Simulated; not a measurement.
# What PBE and PBE0 cost for Cu2Br

Cu2Br has 3 atoms, and is taken here with a charge of +1 and with spin multiplicity 3, which need not be its ground state. A run at the PBE0-D4/def2-TZVP level (138 basis functions) took 8.5 s, on 4 threads of an Arm Neoverse V2. Every run below took under a minute.

Neighbour distances: Cu–Br 2.40 Å, Cu–Cu 2.38 Å. Single points, run with an electronic-structure code. Settings: def2-TZVP (138 functions); unrestricted; no search from other starts. Each run used 4 threads of an Arm Neoverse V2.

| Method | Energy (hartree) | Wall time | Notes |
| --- | --- | --- | --- |
| PBE-D4 | −5854.05875 | 7.0 s | started from an earlier run |
| r²SCAN-D4 | −5854.88417 | 18 s | started from an earlier run |
| PBE0-D4 | −5854.12968 | 8.5 s |  |

No ratio to PBE-D4 is drawn for r²SCAN-D4 or PBE0-D4, because of different settings or a start from an earlier run.

The PBE0-D4 run was launched with `dft run in.yaml --threads 4 --pin off --events-out ev --progress --plain --max-ram 3916MiB`.

Each time is the wall time of a single run on a host shared with other jobs, which makes it rough. The times of the program are those of a development build of December 2026. Results belong to these settings; their convergence is not shown here.
